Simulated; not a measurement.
The cost of calculations on In2AlB2As

The system is a periodic cell of composition In2AlB2As. A run at the r²SCAN level (6 atoms, 8×6×6 k mesh) finished in 9.6 min, on 1 thread of an Arm Neoverse V1. Every run below took under ten minutes.

Cell: 6 atoms, space group P1, edges of 4.237, 5.528 and 5.727 Å, angles of 86.7°, 68.4° and 69.4°, 19.38 Å³ per atom. Single points with forces, stress, bands on a path, DOS, Bader charges, populations and fields on a grid, computed with an electronic-structure code. Settings: an 8×6×6 k mesh; no spin polarisation. Hardware for each run: 1 thread of an Arm Neoverse V1.

Method  Basis        Gap (eV)  Pressure (GPa)  Largest force (eV/Å)  Wall time
PBE     PAW, 420 eV  none      0.0             0.013                 5.6 min
r²SCAN  PAW, 500 eV  none      −1.5            0.158                 9.6 min

No cost ratio is given, since the runs differ in settings.

The r²SCAN run was launched with:
    dft run input.yaml --threads 1 --pin off --max-ram 2560MiB --backend cpu --events-out ev --progress --plain --runs-dir out

Times are wall-clock times, each measured once on a shared host, where other jobs can slow it. The program was a development build of December 2026, and later builds may differ in speed. Results belong to these settings; their convergence is not shown here.
